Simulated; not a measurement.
# GaSi2H4Cl: results and run times by method

GaSi2H4Cl has 8 atoms, and is taken here as neutral and with spin multiplicity 1. A run at the r²SCAN-D4/def2-SVP level (106 basis functions) took 1.2 s, on 2 threads of an Intel Xeon 6975P-C (Granite Rapids). Every run below took under ten seconds.

Neighbour distances include: Ga–Cl 2.36 Å, Ga–Si 2.41 to 2.42 Å, Si–Cl 2.39 Å, Ga–H 1.69 Å. Single points, run with an electronic-structure code. Hardware for each run: 2 threads of an Intel Xeon 6975P-C (Granite Rapids).

| Method | Basis | Energy (hartree) | HOMO–LUMO gap (eV) | Wall time | Notes |
| --- | --- | --- | --- | --- | --- |
| r²SCAN-D4 | def2-SVP (106 functions) | −2965.74984 | 1.42 | 1.2 s | no search from other starts |
| HF | STO-3G (49 functions) | −2928.98987 | – | 0.20 s |  |

No ratio is drawn from the two times, since the runs differ in settings.

The r²SCAN-D4/def2-SVP run was launched with `dft run input.yaml --threads 2 --pin off --max-ram 4350MiB --events-out events.jsonl --progress --plain --runs-dir runs`.

Each time is the wall time of a single run on a host shared with other jobs, which makes it rough. The times of the program are those of a development build of December 2026. Unless noted, its times include a search for a lower state from other starts. The results hold for the settings shown, and need not be converged.
